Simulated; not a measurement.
# How long does r²SCAN take for C2NSi?

C2NSi (SMILES [C-]#[N+]C#[Si+]) has 4 atoms, and is taken here with a charge of +1 and with spin multiplicity 1. A run at the r²SCAN-D4/def2-SVP level (60 basis functions) took 6.3 s, on 2 threads of an Arm Neoverse V1.

Neighbour distances: Si–C 1.82 Å, C–N 1.21 to 1.23 Å. Single points, run with an electronic-structure code. Each run used 2 threads of an Arm Neoverse V1.

| Method | Basis | Energy (hartree) | Wall time | Notes |
| --- | --- | --- | --- | --- |
| r²SCAN-D4 | def2-SVP (60 functions) | −419.62303 | 6.3 s | no search from other starts |
| HF | STO-3G (24 functions) | −413.72035 | 0.42 s |  |

No ratio is drawn from the two times, since the runs differ in settings.

The r²SCAN-D4/def2-SVP run was launched with `dft run input.yaml --threads 2 --pin off --max-ram 4350MiB --events-out events.jsonl --progress --plain --runs-dir runs`.

Each time is the wall time of a single run on a host shared with other jobs, which makes it rough. The program was a development build of December 2026, and later builds may differ in speed. Unless noted, its times include a search for a lower state from other starts. The results hold for the settings shown, and need not be converged.
